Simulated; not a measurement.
# The cost of calculations on LiInHCl

LiInHCl has 4 atoms, and is taken here as neutral and with spin multiplicity 1. A run at the CCSD(T)/def2-TZVPP level (125 basis functions) needed 10 s, on 2 threads of an Arm Neoverse V2. Every run below took under a minute.

Neighbour distances: In–Cl 2.76 Å, Li–In 2.65 Å, Li–Cl 2.13 Å, In–H 1.78 Å. Single points, run with an electronic-structure code. Settings: def2-TZVPP (125 functions); core potential. Hardware for each run: 2 threads of an Arm Neoverse V2.
- PBE-D4: 1.1 s; energy −658.34282 hartree
- r²SCAN-D4: 2.7 s; energy −658.58734 hartree
- B3LYP-D4: 1.6 s; energy −658.65229 hartree
- PBE0-D4: 1.5 s; energy −658.38148 hartree, HOMO–LUMO gap 4.05 eV
- ωB97M-V: 5.5 s; energy −658.46572 hartree
- CCSD(T) (9 frozen orbitals): 10 s; energy −657.39384 hartree, correlation energy −0.55506 hartree

With matching settings and hardware, r²SCAN-D4 took about 2.5 times as long as PBE-D4, ωB97M-V about 5.2 times and CCSD(T) about 9.5 times.

The CCSD(T) run was launched with `dft run in.yaml --threads 2 --pin off --events-out ev --progress --plain --max-ram 4352MiB`.

Times are wall-clock times, each measured once on a shared host, where other jobs can slow it. The times of the program are those of a development build of December 2026. Unless noted, its times include a search for a lower state from other starts. Results belong to these settings; their convergence is not shown here.
